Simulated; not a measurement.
# Timings for CH4BrSi2: HF and r²SCAN

CH4BrSi2 (SMILES [Br].[Si][CH][SiH3]) has 8 atoms, and is taken here as neutral and with spin multiplicity 2. A run at the r²SCAN-D4/def2-SVP level (102 basis functions) finished in 4.5 s, on 2 threads of an Intel Xeon Platinum 8375C (Ice Lake). Every run below took under ten seconds.

Neighbour distances: Si–C 1.78 to 1.89 Å, Si–H 1.46 to 1.47 Å, C–H 1.08 Å. No bond of normal length joins CH4Si2 and Br, which come within 3.31 Å. Single points, computed with an electronic-structure code. Settings: unrestricted. Each one ran with 2 threads of an Intel Xeon Platinum 8375C (Ice Lake).
- r²SCAN-D4 (def2-SVP, 102 functions; no search from other starts): 4.5 s; energy −3192.91067 hartree
- HF (STO-3G, 45 functions): 5.7 s; energy −3155.46916 hartree

No cost ratio is given, since the runs differ in settings. ⟨S²⟩ of the unrestricted determinant reaches 1.39, against 0.75 for a pure spin state.

The r²SCAN-D4/def2-SVP run was launched with `dft run input.yaml --threads 2 --pin off --max-ram 4350MiB --events-out events.jsonl --progress --plain --runs-dir runs`.

Times are wall-clock times, each measured once on a host shared with other jobs, which makes it rough. The program was a development build of December 2026, and later builds may differ in speed. Unless noted, its times include a search for a lower state from other starts. Results belong to these settings; their convergence is not shown here.
